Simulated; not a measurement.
SiPNH5F: results and run times by method

SiPNH5F has 9 atoms, and is taken here with a charge of −1 and with spin multiplicity 2. A run at the CAM-B3LYP-D3(BJ)/def2-TZVP level (166 basis functions) needed 8.5 s, on 2 threads of an Arm Neoverse N1. Every run below took under five minutes.

Neighbour distances include: Si–P 2.24 Å, Si–F 1.61 Å, Si–N 1.70 Å, P–H 1.42 Å. Single points, run with an electronic-structure code. Settings: def2-TZVP (166 functions); unrestricted; density fitting. Each one ran with 2 threads of an Arm Neoverse N1.

Method            Energy (hartree)  Wall time  Notes
CAM-B3LYP-D3(BJ)  −788.54531        8.5 s      no search from other starts
ωB97X             −788.51551        80 s       also forces

No cost ratio is given, since the runs differ in settings.

The CAM-B3LYP-D3(BJ) run was launched with:
    dft run in.yaml --threads 2 --pin off --events-out ev --progress --plain --max-ram 4352MiB

Times are wall-clock times, each measured once on a host shared with other jobs, which makes it rough. The program was a development build of December 2026, and later builds may differ in speed. Unless noted, its times include a search for a lower state from other starts. Results belong to these settings; their convergence is not shown here.
